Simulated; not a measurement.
# BePH2: results and run times by method

BePH2 has 4 atoms, and is taken here as neutral and with spin multiplicity 6, which need not be its ground state. A run at the CCSD(T)/def2-QZVPP level (166 basis functions) finished in 15 s, on 4 threads of an Arm Neoverse V1. Every run below took under five minutes.

Neighbour distances: Be–P 2.36 Å, P–H 1.43 Å, Be–H 1.40 Å. Single points, run with an electronic-structure code. Settings: def2-QZVPP (166 functions); unrestricted.

| Method | Energy (hartree) | Correlation energy (hartree) | Wall time | Hardware | Notes |
| --- | --- | --- | --- | --- | --- |
| BLYP | −356.93237 | – | 15 s | 1 thread, Arm Neoverse V1 |  |
| PBE | −356.75740 | – | 13 s | 1 thread, Arm Neoverse V1 |  |
| B97M-V | −356.86856 | – | 63 s | 1 thread, Arm Neoverse V1 |  |
| r²SCAN | −356.92130 | – | 16 s | 1 thread, Arm Neoverse V1 |  |
| HF | −356.25852 | – | 6.0 s | 1 thread, Arm Neoverse V1 |  |
| B3LYP | −356.96873 | – | 12 s | 1 thread, Arm Neoverse V1 |  |
| PBE0 | −356.79214 | – | 5.0 s | 1 thread, Arm Neoverse V1 |  |
| ωB97M-V | −356.88489 | – | 70 s | 1 thread, Arm Neoverse V1 |  |
| B2PLYP | −356.79264 | – | 18 s | 1 thread, Arm Neoverse V1 | 6 frozen orbitals |
| CCSD(T) | −356.43113 | −0.17261 | 15 s | 4 threads, Arm Neoverse V1 | 6 frozen orbitals |

No ratio to PBE is drawn for the higher levels, because of different hardware or searches for a lower state.

The CCSD(T) run was launched with `dft run in.yaml --threads 4 --pin off --events-out ev --progress --plain --max-ram 9574MiB`.

Each time is the wall time of a single run on a host shared with other jobs, which makes it rough. The program was a development build of December 2026, and later builds may differ in speed. Unless noted, its times include a search for a lower state from other starts. The results hold for the settings shown, and need not be converged.
